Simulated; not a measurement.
# How long does r²SCAN take for C5H7ClO3?

C5H7ClO3 (SMILES C=C(O)OC(O)=CCCl) has 16 atoms, and is taken here as neutral and with spin multiplicity 1. A run at the r²SCAN-D4/def2-SVP level (165 basis functions) needed 7.2 s, on 2 threads of an Intel Xeon at 2.5 GHz (Skylake/Cascade Lake). Every run below took under ten seconds.

Neighbour distances include: C–Cl 1.81 Å, C–O 1.34 to 1.37 Å, C–C 1.33 to 1.48 Å, O–H 0.96 to 0.97 Å. Single points, computed with an electronic-structure code. Hardware for each run: 2 threads of an Intel Xeon at 2.5 GHz (Skylake/Cascade Lake).
- r²SCAN-D4 (def2-SVP, 165 functions; no search from other starts): 7.2 s; energy −879.85244 hartree, HOMO–LUMO gap 4.52 eV
- HF (STO-3G, 56 functions): 1.3 s; energy −867.12295 hartree

No cost ratio is given, since the runs differ in settings.

The r²SCAN-D4/def2-SVP run was launched with `dft run input.yaml --threads 2 --pin off --max-ram 5220MiB --events-out events.jsonl --progress --plain --runs-dir runs`.

Times are wall-clock times, each measured once on a host shared with other jobs, which makes it rough. The program was a development build of December 2026, and later builds may differ in speed. Unless noted, its times include a search for a lower state from other starts. The results hold for the settings shown, and need not be converged.
